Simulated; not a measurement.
# GeHSeF2: results and run times by method

GeHSeF2 (SMILES [F][Ge]([F])[SeH]) has 5 atoms, and is taken here as neutral and with spin multiplicity 2. A run at the CCSD(T)/def2-TZVPP level (172 basis functions) took 5.1 min, on 4 threads of an Arm Neoverse V1. Every run below took under ten minutes.

Neighbour distances: Ge–Se 2.38 Å, Ge–F 1.73 to 1.74 Å, Se–H 1.47 Å. Single points, run with an electronic-structure code. Settings: unrestricted. Each run used 4 threads of an Arm Neoverse V1.

| Method | Basis | Energy (hartree) | Correlation energy (hartree) | Dipole (D) | Wall time | Notes |
| --- | --- | --- | --- | --- | --- | --- |
| BLYP-D4 | def2-TZVPP (172 functions) | −4679.10961 | – | – | 2.8 s |  |
| revPBE-D4 | def2-TZVPP (172 functions) | −4678.59785 | – | – | 2.8 s |  |
| B97M-V | def2-TZVPP (172 functions) | −4678.11114 | – | – | 9.5 s |  |
| r²SCAN-D4 | def2-TZVPP (172 functions) | −4678.91635 | – | 2.52 | 6.0 s | also forces |
| HSE06-D4 | def2-TZVPP (172 functions) | −4678.27607 | – | – | 4.2 s |  |
| PBE0-D4 | def2-TZVPP (172 functions) | −4678.28003 | – | – | 3.8 s |  |
| r²SCAN0-D4 | def2-TZVPP (172 functions) | −4678.85842 | – | – | 7.5 s |  |
| PBE-QIDH | def2-TZVPP (172 functions) | −4677.60550 | – | – | 6.0 s | 20 frozen orbitals |
| MP2 | def2-QZVPP (322 functions) | −4676.55576 | −1.61041 | – | 25 s | 20 frozen orbitals |
| RPA@PBE | def2-TZVPP (172 functions) | −4676.26250 | −1.50100 | – | 6.0 s | 20 frozen orbitals |
| CCSD(T) | def2-TZVPP (172 functions) | −4675.87987 | −1.03412 | – | 5.1 min | 20 frozen orbitals |

No ratio to BLYP-D4/def2-TZVPP is drawn for the higher levels, because of different settings or searches for a lower state.

The CCSD(T)/def2-TZVPP run was launched with `dft run in.yaml --threads 4 --pin off --events-out ev --progress --plain --max-ram 10444MiB`.

Each time is the wall time of a single run on a shared host, where other jobs can slow it. The program was a development build of December 2026, and later builds may differ in speed. Unless noted, its times include a search for a lower state from other starts. The results hold for the settings shown, and need not be converged.
